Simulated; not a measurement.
# The cost of calculations on C5H2F4O

C5H2F4O (SMILES Fc1cocc1C(F)(F)F) has 12 atoms, and is taken here as neutral and with spin multiplicity 1. A run at the CCSD(T)/def2-SVP level (150 basis functions) finished in 2.4 min, on 2 threads of an Intel Xeon at 2.7 GHz.

Neighbour distances: C–F 1.32 to 1.34 Å, C–O 1.35 to 1.36 Å, C–C 1.37 to 1.49 Å, C–H 1.09 Å. Single points, computed with an electronic-structure code. Each one ran with 2 threads of an Intel Xeon at 2.7 GHz.

| Method | Basis | Energy (hartree) | Correlation energy (hartree) | Wall time | Notes |
| --- | --- | --- | --- | --- | --- |
| MP2 | def2-TZVPP (338 functions) | −665.35316 | −1.99024 | 37 s | 10 frozen orbitals |
| CCSD(T) | def2-SVP (150 functions) | −664.18697 | −1.62612 | 2.4 min | 10 frozen orbitals |

No cost ratio is given, since the runs differ in settings.

Another geometry was used too. Neighbour distances: C–F 1.33 to 1.34 Å, C–O 1.33 to 1.34 Å, C–C 1.36 to 1.49 Å, C–H 1.07 Å. Single point, run with an electronic-structure code. Settings: def2-SVP (150 functions); no search from other starts. r²SCAN-D4 took 4.8 s on 2 threads of an Intel Xeon at 2.7 GHz. Result: energy −665.48954 hartree, HOMO–LUMO gap 5.17 eV.

The CCSD(T)/def2-SVP run was launched with `dft run input.yaml --threads 2 --pin off --max-ram 5220MiB --events-out events.jsonl --progress --plain --runs-dir runs`.

Each time is the wall time of a single run on a shared host, where other jobs can slow it. The program was a development build of December 2026, and later builds may differ in speed. Unless noted, its times include a search for a lower state from other starts. The results hold for the settings shown, and need not be converged.
